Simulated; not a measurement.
# The cost of calculations on Ge7P

The system is a crystal of composition Ge7P. A run at the r²SCAN level (16 atoms, 12×12×2 k mesh) needed 1.9 min, on 1 thread of an Intel Xeon 6975P-C (Granite Rapids).

Cell: 16 atoms, space group P-3m1, edges of 4.005, 4.005 and 26.403 Å, angles of 90°, 90° and 120°, 22.93 Å³ per atom. Single points with forces and stress, computed with an electronic-structure code. Settings: no spin polarisation. Hardware for each run: 1 thread of an Intel Xeon 6975P-C (Granite Rapids).
- PBE (plane waves to 420 eV with PAW; 6×6×1 mesh): 12 s; gap 0.06 eV, pressure 0.0 GPa, largest force 0.042 eV/Å
- r²SCAN (plane waves to 500 eV with PAW; 12×12×2 mesh): 1.9 min; no gap, pressure −2.7 GPa, largest force 0.198 eV/Å

No ratio is drawn from the two times, since the runs differ in settings.

The r²SCAN run was launched with `dft run input.yaml --threads 1 --pin off --max-ram 2560MiB --backend cpu --events-out ev --progress --plain --runs-dir out`.

Times are wall-clock times, each measured once on a shared host, where other jobs can slow it. The times of the program are those of a development build of December 2026. Gaps are read on the k mesh, which can miss the band edges. The results hold for the settings shown, and need not be converged.
